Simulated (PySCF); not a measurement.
# What PBE0 and HSE06 cost for C5H4F4O

C5H4F4O (SMILES C=COC(F)=CC(F)(F)F) has 14 atoms, and is taken here as neutral and with spin multiplicity 1. An NMR calculation at the HSE06/pcSseg-1 level (190 basis functions) finished in 31 s in PySCF, on 1 thread of an Arm Neoverse V2. Every run below took under a minute.

Neighbour distances: C–F 1.33 to 1.35 Å, C–O 1.32 to 1.38 Å, C–C 1.32 to 1.49 Å, C–H 1.07 to 1.08 Å. NMR calculations, run with PySCF 2.14.0 (with in-house routines). Settings: density fitting. Hardware for each run: 1 thread of an Arm Neoverse V2.

| Method | Basis | Mean C shielding (ppm) | Mean H shielding (ppm) | HOMO–LUMO gap (eV) | Wall time | Notes |
| --- | --- | --- | --- | --- | --- | --- |
| BHandHLYP | STO-3G (54 functions) | 136.6 | 27.90 | 9.41 | 5.5 s | continuum solvent, dimethylsulfoxide; also field gradients |
| HSE06 | pcSseg-1 (190 functions) | 59.6 | 26.02 | 5.91 | 31 s | continuum solvent, methanol |
| PBE0 | pcSseg-1 (190 functions) | 60.8 | 26.24 | 6.68 | 24 s | also field gradients |

No ratio to BHandHLYP/STO-3G is drawn for HSE06/pcSseg-1 or PBE0/pcSseg-1, since the runs differ in settings.

Times are wall-clock times, each measured once on a shared host, where other jobs can slow it. The results hold for the settings shown, and need not be converged.
